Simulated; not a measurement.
The cost of calculations on MgSnO3

The system is a crystal of composition MgSnO3. A run at the HSE06 level (10 atoms, 4×4×4 k mesh) needed 73 s, on one NVIDIA H100 GPU and 2 threads of an AMD EPYC 7R13 (Zen 3). Every run below took under five minutes.

Cell: 10 atoms, space group R3c, edges of 5.572 Å, angles of 56.1°, 11.12 Å³ per atom. Single points with forces, stress and bands on a path, computed with an electronic-structure code. Settings: no spin polarisation.

Method  Basis        k mesh  Gap (eV)  Pressure (GPa)  Largest force (eV/Å)  Wall time  Hardware                                            Notes
PBE     PAW, 420 eV  6×6×6   2.58      6.9             0.183                 14 s       2 threads, AMD EPYC 7R13 (Zen 3)
r²SCAN  PAW, 500 eV  6×6×6   3.18      0.0             0.004                 15 s       2 threads, AMD EPYC 7R13 (Zen 3)                    also fields on a grid
HSE06   PAW, 420 eV  4×4×4   4.18      −1.2            0.106                 73 s       1 × NVIDIA H100 + 2 threads, AMD EPYC 7R13 (Zen 3)
PBE0    PAW, 420 eV  4×4×4   4.90      −1.2            0.110                 51 s       1 × NVIDIA H100 + 2 threads, AMD EPYC 7R13 (Zen 3)

No ratio to PBE is drawn for r²SCAN, HSE06 or PBE0, since the runs differ in hardware or settings.

Starting cell: 10 atoms, space group R3c, edges of 5.640 Å, angles of 56.1°, 11.54 Å³ per atom. Relaxation of cell and atoms, computed with an electronic-structure code. Further output: fields on a grid. Settings: plane waves to 500 eV with PAW; a 6×6×6 k mesh; no spin polarisation. r²SCAN took 61 s on 2 threads of an AMD EPYC 7R13 (Zen 3). Result: relaxed volume 11.12 Å³/atom, gap 3.18 eV.

The r²SCAN (relaxation) run was launched with:
    dft run input.yaml --threads 2 --pin off --max-ram 20275MiB --backend cpu --events-out ev --progress --plain --runs-dir out

Each time is the wall time of a single run on a shared host, where other jobs can slow it. Other jobs may have used the GPU too. The times of the program are those of a development build of December 2026. Gaps are read on the k mesh, which can miss the band edges. Results belong to these settings; their convergence is not shown here.
